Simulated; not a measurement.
# What PBE and r²SCAN cost for BeZn2O3

The system is a crystal of composition BeZn2O3. A run at the r²SCAN level (6 atoms, 12×12×12 k mesh) finished in 1.8 min, on 1 thread of an Arm Neoverse V2. Every run below took under five minutes.

Cell: 6 atoms, space group Imm2, edges of 5.327 Å, angles of 147°, 60.4° and 131°, 10.26 Å³ per atom. Single points with forces and stress, run with an electronic-structure code. Settings: a 12×12×12 k mesh; no spin polarisation. Hardware for each run: 1 thread of an Arm Neoverse V2.

| Method | Basis | Gap (eV) | Pressure (GPa) | Largest force (eV/Å) | Wall time | Notes |
| --- | --- | --- | --- | --- | --- | --- |
| PBE | PAW, 420 eV | 1.72 | 0.0 | 0.001 | 4.7 min | also bands on a path, DOS, Bader charges, populations and fields on a grid |
| r²SCAN | PAW, 500 eV | 2.21 | −5.8 | 0.215 | 1.8 min |  |

No ratio is drawn from the two times, since the runs differ in settings.

The r²SCAN run was launched with `dft run input.yaml --threads 1 --pin off --max-ram 2560MiB --backend cpu --events-out ev --progress --plain --runs-dir out`.

Each time is the wall time of a single run on a host shared with other jobs, which makes it rough. The times of the program are those of a development build of December 2026. Gaps are read on the k mesh, which can miss the band edges. The results hold for the settings shown, and need not be converged.
